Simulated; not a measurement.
# Timings for C4H3FOS: HF and r²SCAN

C4H3FOS (SMILES Fc1occc1S) has 10 atoms, and is taken here as neutral and with spin multiplicity 1. A run at the r²SCAN-D4/def2-SVP level (117 basis functions) finished in 2.5 s, on 2 threads of an Arm Neoverse V1. Every run below took under ten seconds.

Neighbour distances include: C–S 1.76 Å, C–F 1.33 Å, C–O 1.34 to 1.35 Å, C–C 1.36 to 1.42 Å. Single points, run with an electronic-structure code. Hardware for each run: 2 threads of an Arm Neoverse V1.
- r²SCAN-D4 (def2-SVP, 117 functions; no search from other starts): 2.5 s; energy −726.88112 hartree
- HF (STO-3G, 42 functions): 0.22 s; energy −716.38710 hartree

No ratio is drawn from the two times, since the runs differ in settings.

The r²SCAN-D4/def2-SVP run was launched with `dft run input.yaml --threads 2 --pin off --max-ram 4350MiB --events-out events.jsonl --progress --plain --runs-dir runs`.

Times are wall-clock times, each measured once on a host shared with other jobs, which makes it rough. The program was a development build of December 2026, and later builds may differ in speed. Unless noted, its times include a search for a lower state from other starts. Results belong to these settings; their convergence is not shown here.
